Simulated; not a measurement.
# CH16O2Si5 at 12 levels of theory: results, times and hardware

CH16O2Si5 has 24 atoms, and is taken here as neutral and with spin multiplicity 1. A run at the CCSD(T)/def2-TZVPP level (527 basis functions) finished in 45 s, on one NVIDIA H100 GPU and 4 threads of an AMD EPYC 7R13 (Zen 3).

Neighbour distances include: Si–Si 2.34 to 2.35 Å, Si–O 1.65 to 1.66 Å, C–O 1.41 Å, Si–H 1.48 to 1.49 Å. No bond of normal length joins Si5H12O and CH4O, which come within 2.06 Å. The geometry need not be a minimum. Single points, run with an electronic-structure code.

| Method | Basis | Energy (hartree) | Correlation energy (hartree) | HOMO–LUMO gap (eV) | Wall time | Hardware | Notes |
| --- | --- | --- | --- | --- | --- | --- | --- |
| BLYP-D4 | def2-TZVPP (527 functions) | −1645.78142 | – | – | 1.9 s | 1 × NVIDIA H100 + 4 threads, AMD EPYC 7R13 (Zen 3) |  |
| PBE-D4 | def2-TZVPP (527 functions) | −1644.85269 | – | – | 2.1 s | 1 × NVIDIA H100 + 4 threads, AMD EPYC 7R13 (Zen 3) |  |
| B97M-V | def2-TZVPP (527 functions) | −1645.41631 | – | – | 3.3 s | 1 × NVIDIA H100 + 4 threads, AMD EPYC 7R13 (Zen 3) |  |
| r²SCAN-D4 | def2-TZVPP (527 functions) | −1645.59518 | – | – | 2.4 s | 1 × NVIDIA H100 + 4 threads, AMD EPYC 7R13 (Zen 3) |  |
| HF | STO-3G (76 functions) | −1622.46385 | – | – | 0.45 s | 4 threads, AMD EPYC 7R13 (Zen 3) |  |
| B3LYP-D4 | def2-TZVPP (527 functions) | −1645.98872 | – | – | 2.3 s | 1 × NVIDIA H100 + 4 threads, AMD EPYC 7R13 (Zen 3) |  |
| PBE0-D4 | def2-TZVPP (527 functions) | −1645.01451 | – | 6.39 | 2.3 s | 1 × NVIDIA H100 + 4 threads, AMD EPYC 7R13 (Zen 3) |  |
| ωB97M-V | def2-TZVPP (527 functions) | −1645.61126 | – | – | 3.8 s | 1 × NVIDIA H100 + 4 threads, AMD EPYC 7R13 (Zen 3) |  |
| PBE-QIDH | def2-TZVPP (527 functions) | −1644.54518 | – | – | 4.6 s | 1 × NVIDIA H100 + 4 threads, AMD EPYC 7R13 (Zen 3) | 28 frozen orbitals |
| MP2 | def2-QZVPP (1001 functions) | −1643.22487 | −1.39758 | – | 8.5 s | 1 × NVIDIA H100 + 4 threads, AMD EPYC 7R13 (Zen 3) | 28 frozen orbitals |
| RPA@PBE | def2-TZVPP (527 functions) | −1643.98106 | −2.33262 | – | 4.8 s | 1 × NVIDIA H100 + 4 threads, AMD EPYC 7R13 (Zen 3) | 28 frozen orbitals |
| CCSD(T) | def2-TZVPP (527 functions) | −1643.24323 | −1.47045 | – | 45 s | 1 × NVIDIA H100 + 4 threads, AMD EPYC 7R13 (Zen 3) | 28 frozen orbitals |

No ratio to PBE-D4/def2-TZVPP is drawn for the higher levels, because of different settings or a GPU on a shared host.

The CCSD(T)/def2-TZVPP run was launched with `dft run in.yaml --threads 4 --pin off --events-out ev --progress --plain --max-ram 41984MiB --backend cuda --devices 0, --max-vram 37GiB`.

Times are wall-clock times, each measured once on a shared host, where other jobs can slow it. Other jobs may have used the GPU too. The times of the program are those of a development build of December 2026. Unless noted, its times include a search for a lower state from other starts. Results belong to these settings; their convergence is not shown here.
